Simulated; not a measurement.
# Timings for Cu3: PBE, RPA@PBE and more

Cu3 has 3 atoms, and is taken here with a charge of +1 and with spin multiplicity 3, which need not be its ground state. A run at the RPA@PBE/def2-TZVP level (135 basis functions) needed 6.0 s, on 4 threads of an Arm Neoverse V1, building on an earlier run. Every run below took under a minute.

Neighbour distances: Cu–Cu 2.50 Å. Single points, computed with an electronic-structure code. Settings: def2-TZVP (135 functions); unrestricted; no search from other starts; started from an earlier run. Hardware for each run: 4 threads of an Arm Neoverse V1.

| Method | Energy (hartree) | Correlation energy (hartree) | Wall time | Notes |
| --- | --- | --- | --- | --- |
| PBE-D4 | −4920.56311 | – | 3.3 s |  |
| B97M-V | −4920.26147 | – | 10 s |  |
| r²SCAN-D4 | −4921.23774 | – | 6.0 s |  |
| HF | −4916.59667 | – | 1.9 s |  |
| CAM-B3LYP-D4 | −4921.59416 | – | 4.7 s |  |
| HSE06-D4 | −4920.54900 | – | 3.9 s |  |
| PBE0-D4 | −4920.55664 | – | 4.1 s |  |
| RPA@PBE | −4917.95974 | −1.51544 | 6.0 s | 27 frozen orbitals |

No ratio to PBE-D4 is drawn for the higher levels, because of a start from an earlier run.

The RPA@PBE run was launched with `dft run in.yaml --threads 4 --pin off --events-out ev --progress --plain --max-ram 3916MiB`.

Times are wall-clock times, each measured once on a host shared with other jobs, which makes it rough. The program was a development build of December 2026, and later builds may differ in speed. The results hold for the settings shown, and need not be converged.
